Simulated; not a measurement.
# What PBE and RPA@PBE cost for Nb5H11O18

Nb5H11O18 has 34 atoms, and is taken here as neutral and with spin multiplicity 1. A run at the RPA@PBE/def2-SVP level (462 basis functions) needed 11 s, on one NVIDIA H100 GPU and 2 threads of an AMD EPYC 7R13 (Zen 3), building on an earlier run.

Neighbour distances: Nb–Nb 3.05 to 4.09 Å, Nb–O 1.72 to 2.73 Å, Nb–H 2.35 Å, O–H 0.97 to 1.05 Å. Single points, run with an electronic-structure code. Settings: no search from other starts. Each one ran with one NVIDIA H100 GPU and 2 threads of an AMD EPYC 7R13 (Zen 3).

| Method | Basis | Energy (hartree) | Correlation energy (hartree) | HOMO–LUMO gap (eV) | Dipole (D) | Wall time | Notes |
| --- | --- | --- | --- | --- | --- | --- | --- |
| PBE-D4 | def2-TZVP (824 functions) | −1646.29581 | – | 3.69 | – | 4.5 s | density fitting; core potential; started from an earlier run |
| revPBE-D4 | def2-TZVP (824 functions) | −1647.40613 | – | 3.70 | – | 7.0 s | density fitting; core potential; started from an earlier run |
| r²SCAN-D4 | def2-TZVP (824 functions) | −1647.06881 | – | 4.12 | – | 6.0 s | density fitting; core potential; started from an earlier run |
| HF | STO-3G (236 functions) | −19917.19650 | – | 12.97 | – | 3.9 s |  |
| B3LYP-D4 | def2-mTZVP (630 functions) | −1647.44412 | – | – | – | 4.2 s | density fitting; core potential |
| PBE0-D4 | def2-TZVP (824 functions) | −1645.97251 | – | 6.02 | 6.02 | 8.0 s | density fitting; core potential; started from an earlier run; also forces |
| r²SCANh-D4 | def2-TZVP (824 functions) | −1646.83895 | – | 5.00 | – | 6.5 s | density fitting; core potential; started from an earlier run |
| MP2 | def2-SVP (462 functions) | −1640.91618 | −5.21336 | – | – | 6.5 s | 18 frozen orbitals; core potential; started from an earlier run |
| RPA@PBE | def2-SVP (462 functions) | −1642.70347 | −7.44518 | – | – | 11 s | 18 frozen orbitals; core potential; started from an earlier run |

No ratio to PBE-D4/def2-TZVP is drawn for the higher levels, because of different settings or a start from an earlier run.

The RPA@PBE/def2-SVP run was launched with `dft run in.yaml --threads 2 --pin off --events-out ev --progress --plain --max-ram 31744MiB --backend cuda --devices 0, --max-vram 18GiB`.

Each time is the wall time of a single run on a shared host, where other jobs can slow it. Other jobs may have used the GPU too. The program was a development build of December 2026, and later builds may differ in speed. The results hold for the settings shown, and need not be converged.
